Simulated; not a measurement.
# MgAlHCl at 6 levels of theory: results, times and hardware

MgAlHCl has 4 atoms, and is taken here as neutral and with spin multiplicity 2. A run at the CCSD(T)/def2-TZVPP level (130 basis functions) finished in 18 s, on 2 threads of an Intel Xeon 6975P-C (Granite Rapids). Every run below took under a minute.

Neighbour distances: Al–Cl 2.13 Å, Mg–Al 2.83 Å, Al–H 1.60 Å. Single points, computed with an electronic-structure code. Settings: def2-TZVPP (130 functions); unrestricted. Each run used 2 threads of an Intel Xeon 6975P-C (Granite Rapids).

| Method | Energy (hartree) | Correlation energy (hartree) | Wall time | Notes |
| --- | --- | --- | --- | --- |
| PBE-D4 | −902.91363 | – | 1.6 s |  |
| r²SCAN-D4 | −903.27434 | – | 3.6 s |  |
| B3LYP-D4 | −903.42574 | – | 2.5 s |  |
| PBE0-D4 | −902.99242 | – | 2.2 s |  |
| ωB97M-V | −903.30247 | – | 7.0 s |  |
| CCSD(T) | −902.17085 | −0.49150 | 18 s | 11 frozen orbitals |

No ratio to PBE-D4 is drawn for the higher levels, because of different settings or searches for a lower state.

The CCSD(T) run was launched with `dft run in.yaml --threads 2 --pin off --events-out ev --progress --plain --max-ram 4352MiB`.

Times are wall-clock times, each measured once on a host shared with other jobs, which makes it rough. The times of the program are those of a development build of December 2026. Unless noted, its times include a search for a lower state from other starts. The results hold for the settings shown, and need not be converged.
